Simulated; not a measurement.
# How long does HSE06 take for ZrSnO4?

The system is a crystal of composition ZrSnO4. A run at the HSE06 level (12 atoms, 4×4×2 k mesh) needed 81 s, on one NVIDIA H100 GPU and 2 threads of an AMD EPYC 7R13 (Zen 3). Every run below took under five minutes.

Cell: 12 atoms, space group P2_1/m, edges of 5.448, 3.480 and 7.538 Å, angles of 90°, 101.4° and 90°, 11.67 Å³ per atom. Single points with forces, stress and bands on a path, computed with an electronic-structure code. Settings: no spin polarisation. Hardware for each run: one NVIDIA H100 GPU and 2 threads of an AMD EPYC 7R13 (Zen 3).
- PBE (plane waves to 420 eV with PAW; 6×8×4 mesh; also fields on a grid): 8.5 s; gap 2.81 eV, pressure 5.9 GPa, largest force 0.289 eV/Å
- r²SCAN (plane waves to 500 eV with PAW; 6×8×4 mesh): 11 s; gap 3.38 eV, pressure 0.0 GPa, largest force 0.001 eV/Å
- HSE06 (plane waves to 420 eV with PAW; 4×4×2 mesh): 81 s; gap 4.34 eV, pressure −2.2 GPa, largest force 0.209 eV/Å
- PBE0 (plane waves to 420 eV with PAW; 4×4×2 mesh): 55 s; gap 5.08 eV, pressure −2.2 GPa, largest force 0.200 eV/Å

No ratio to PBE is drawn for r²SCAN, HSE06 or PBE0, since the runs differ in settings.

Starting cell: 12 atoms, space group P2_1/m, edges of 5.521, 3.511 and 7.630 Å, angles of 90°, 102° and 90°, 12.06 Å³ per atom. Relaxation of cell and atoms, run with an electronic-structure code. Settings: plane waves to 500 eV with PAW; a 4×6×4 k mesh; no spin polarisation. r²SCAN took 42 s on one NVIDIA H100 GPU and 2 threads of an AMD EPYC 7R13 (Zen 3). Result: relaxed volume 11.67 Å³/atom, gap 3.38 eV.

Times are wall-clock times, each measured once on a shared host, where other jobs can slow it. Other jobs may have used the GPU too. The times of the program are those of a development build of December 2026. Gaps are read on the k mesh, which can miss the band edges. Results belong to these settings; their convergence is not shown here.
